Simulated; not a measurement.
# How long does r²SCAN take for C4H2B?

C4H2B (SMILES B=C=C=C=[CH-]) has 7 atoms, and is taken here with a charge of −1 and with spin multiplicity 1. A run at the r²SCAN-D4/def2-SVPD level (116 basis functions) took 1.7 s, on 2 threads of an Arm Neoverse V1. Every run below took under ten seconds.

Neighbour distances: C–C 1.28 to 1.31 Å, B–C 1.36 Å, C–H 1.11 Å, B–H 1.17 Å. Single points, run with an electronic-structure code. Each one ran with 2 threads of an Arm Neoverse V1.
- r²SCAN-D4 (def2-SVPD, 116 functions; no search from other starts): 1.7 s; energy −178.07905 hartree
- HF (STO-3G, 27 functions): 0.10 s; energy −174.73251 hartree

No ratio is drawn from the two times, since the runs differ in settings.

The r²SCAN-D4/def2-SVPD run was launched with `dft run input.yaml --threads 2 --pin off --max-ram 4350MiB --events-out events.jsonl --progress --plain --runs-dir runs`.

Times are wall-clock times, each measured once on a shared host, where other jobs can slow it. The program was a development build of December 2026, and later builds may differ in speed. Unless noted, its times include a search for a lower state from other starts. Results belong to these settings; their convergence is not shown here.
